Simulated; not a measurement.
# What PBE0 and CCSD(T) cost for C2FS

C2FS (SMILES F[C+]=C=S) has 4 atoms, and is taken here with a charge of +1 and with spin multiplicity 3, which need not be its ground state. A run at the CCSD(T)/def2-TZVPP level (135 basis functions) needed 7.8 s, on 2 threads of an Intel Xeon 6975P-C (Granite Rapids). Every run below took under ten seconds.

Neighbour distances: C–S 1.56 Å, C–F 1.23 Å, C–C 1.25 Å. Single points, computed with an electronic-structure code. Settings: unrestricted. Each run used 2 threads of an Intel Xeon 6975P-C (Granite Rapids).
- PBE0 (def2-TZVPD, 160 functions; also forces): 2.4 s; energy −573.54747 hartree
- CCSD(T) (def2-TZVPP, 135 functions; 8 frozen orbitals): 7.8 s; energy −573.07350 hartree, correlation energy −0.69726 hartree

No ratio is drawn from the two times, since the runs differ in settings. ⟨S²⟩ of the unrestricted determinant reaches 2.27, against 2.00 for a pure spin state.

The CCSD(T)/def2-TZVPP run was launched with `dft run input.yaml --threads 2 --pin off --max-ram 4350MiB --events-out events.jsonl --progress --plain --runs-dir runs`.

Each time is the wall time of a single run on a host shared with other jobs, which makes it rough. The times of the program are those of a development build of December 2026. Unless noted, its times include a search for a lower state from other starts. Results belong to these settings; their convergence is not shown here.
